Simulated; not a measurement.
# How long does HSE06 take for Hf7GaO16?

The system is a supercell of composition Hf7GaO16 with a charge of +1 per cell. A run at the HSE06 level (24 atoms, 1×1×1 shifted k mesh) needed 33 s, on one NVIDIA H100 GPU and 2 threads of an AMD EPYC 7R13 (Zen 3), building on an earlier run. Every run below took under a minute.

Cell: 24 atoms, edges of 7.192, 7.352 and 7.330 Å, angles of 58.7°, 60.8° and 60.5°, 11.41 Å³ per atom. Single points with forces, computed with an electronic-structure code. Settings: a 1×1×1 shifted k mesh; spin-polarised; total moment held. Each run used one NVIDIA H100 GPU and 2 threads of an AMD EPYC 7R13 (Zen 3).
- PBE (plane waves to 550 eV with PAW (an earlier set)): 2.6 s; gap 0.24 eV, largest force 0.021 eV/Å, net moment 2.00 μB
- r²SCAN (plane waves to 500 eV with PAW (an earlier set)): 4.4 s; gap 0.33 eV, largest force 0.461 eV/Å, net moment 2.00 μB
- HSE06 (plane waves to 420 eV with PAW (an earlier set); started from an earlier run; also populations, field gradients and analysis of states): 33 s; gap 1.02 eV, largest force 1.109 eV/Å, net moment 2.00 μB

No ratio to PBE is drawn for r²SCAN or HSE06, since the runs differ in settings. At one k point in this cell, the results of HSE06 may be off.

Times are wall-clock times, each measured once on a host shared with other jobs, which makes it rough. Other jobs may have used the GPU too. The times of the program are those of a development build of December 2026. With spin, its times can include a search for a lower state. Gaps lie between the cell's highest filled and lowest empty level on the k mesh. The 1×1×1 mesh is coarse, and a denser one would cost more. The results hold for the settings shown, and need not be converged.
